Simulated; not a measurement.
# Timings for MnGe: LDA, r²SCAN and more

The system is a crystal of composition MnGe. A relaxation of cell and atoms at the r²SCAN level (8 atoms, 6×6×6 k mesh) needed 5.3 min, on 4 threads of an Intel Xeon at 2.5 GHz (Skylake/Cascade Lake). Every run below took under ten minutes.

Starting cell: 8 atoms, space group P2_13, edges of 4.725 Å, angles of 90°, 13.19 Å³ per atom. Relaxations of cell and atoms, computed with an electronic-structure code. Settings: spin-polarised.

| Method | Basis | k mesh | Relaxed volume (Å³/atom) | Gap (eV) | Net moment (μB) | Wall time | Hardware | Notes |
| --- | --- | --- | --- | --- | --- | --- | --- | --- |
| LDA | PAW, 420 eV | 6×6×6 | 12.10 | none | 3.81 | 2.3 min | 4 threads, Arm Neoverse V1 |  |
| PBEsol | PAW, 420 eV | 6×6×6 | 12.81 | none | 7.39 | 69 s | 4 threads, Arm Neoverse V1 |  |
| r²SCAN | PAW, 500 eV | 6×6×6 | 13.88 | none | 10.20 | 5.3 min | 4 threads, Intel Xeon at 2.5 GHz (Skylake/Cascade Lake) | also fields on a grid |
| r²SCAN | PAW, 500 eV | 8×8×8 | 13.82 | none | 10.05 | 7.0 min | 4 threads, Arm Neoverse V1 | also populations |

No ratio to LDA is drawn for r²SCAN (6×6×6 mesh) or r²SCAN (8×8×8 mesh), since the runs differ in hardware or settings.

The r²SCAN (6×6×6 mesh) run was launched with `dft run input.yaml --threads 4 --pin off --max-ram 11264MiB --backend cpu --events-out ev --progress --plain --runs-dir out`.

Times are wall-clock times, each measured once on a host shared with other jobs, which makes it rough. The times of the program are those of a development build of December 2026. With spin, its times can include a search for a lower state. Some runs may not have reached the lowest state. The results hold for the settings shown, and need not be converged.
